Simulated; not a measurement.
# What r²SCAN and PBE0 cost for TiH3O3F

TiH3O3F has 8 atoms, and is taken here as neutral and with spin multiplicity 3, which need not be its ground state. A run at the PBE0/def2-TZVPD level (235 basis functions) needed 65 s, on 2 threads of an Intel Xeon 6975P-C (Granite Rapids). Every run below took under five minutes.

Neighbour distances: Ti–F 1.75 Å, Ti–O 1.77 to 1.78 Å, O–H 0.96 Å. Single point, run with an electronic-structure code. Settings: def2-TZVPD (235 functions); unrestricted. PBE0 took 65 s on 2 threads of an Intel Xeon 6975P-C (Granite Rapids). Result: energy −1176.43309 hartree.

Another geometry was used too. Neighbour distances: Ti–F 1.76 Å, Ti–O 1.78 to 1.79 Å, O–H 0.96 to 0.97 Å. Single point, computed with an electronic-structure code. Settings: def2-SVP (102 functions); unrestricted; no search from other starts. r²SCAN-D4 took 4.2 s on 2 threads of an Intel Xeon 6975P-C (Granite Rapids). Result: energy −1176.29704 hartree.

The PBE0/def2-TZVPD run was launched with `dft run input.yaml --threads 2 --pin off --max-ram 5220MiB --events-out events.jsonl --progress --plain --runs-dir runs`.

Times are wall-clock times, each measured once on a host shared with other jobs, which makes it rough. The program was a development build of December 2026, and later builds may differ in speed. Unless noted, its times include a search for a lower state from other starts. The results hold for the settings shown, and need not be converged.
